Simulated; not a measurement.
# AlHTeF at 6 levels of theory: results, times and hardware

AlHTeF (SMILES [F][Al][TeH]) has 4 atoms, and is taken here as neutral and with spin multiplicity 2. A run at the CCSD(T)/def2-TZVPP level (137 basis functions) needed 1.7 min, on 2 threads of an Arm Neoverse V1. Every run below took under five minutes.

Neighbour distances: Al–Te 2.56 Å, Al–F 1.66 Å, Te–H 1.66 Å. Single points, run with an electronic-structure code. Settings: def2-TZVPP (137 functions); unrestricted; core potential. Each one ran with 2 threads of an Arm Neoverse V1.
- PBE-D4: 3.2 s; energy −610.79235 hartree
- r²SCAN-D4: 6.5 s; energy −611.06611 hartree
- B3LYP-D4: 3.1 s; energy −611.14402 hartree
- PBE0-D4: 3.4 s; energy −610.83044 hartree
- ωB97M-V: 14 s; energy −610.95296 hartree
- CCSD(T) (10 frozen orbitals): 1.7 min; energy −609.85816 hartree, correlation energy −0.77503 hartree

No ratio to PBE-D4 is drawn for the higher levels, because of different settings or searches for a lower state.

The CCSD(T) run was launched with `dft run in.yaml --threads 2 --pin off --events-out ev --progress --plain --max-ram 4352MiB`.

Each time is the wall time of a single run on a shared host, where other jobs can slow it. The program was a development build of December 2026, and later builds may differ in speed. Unless noted, its times include a search for a lower state from other starts. The results hold for the settings shown, and need not be converged.
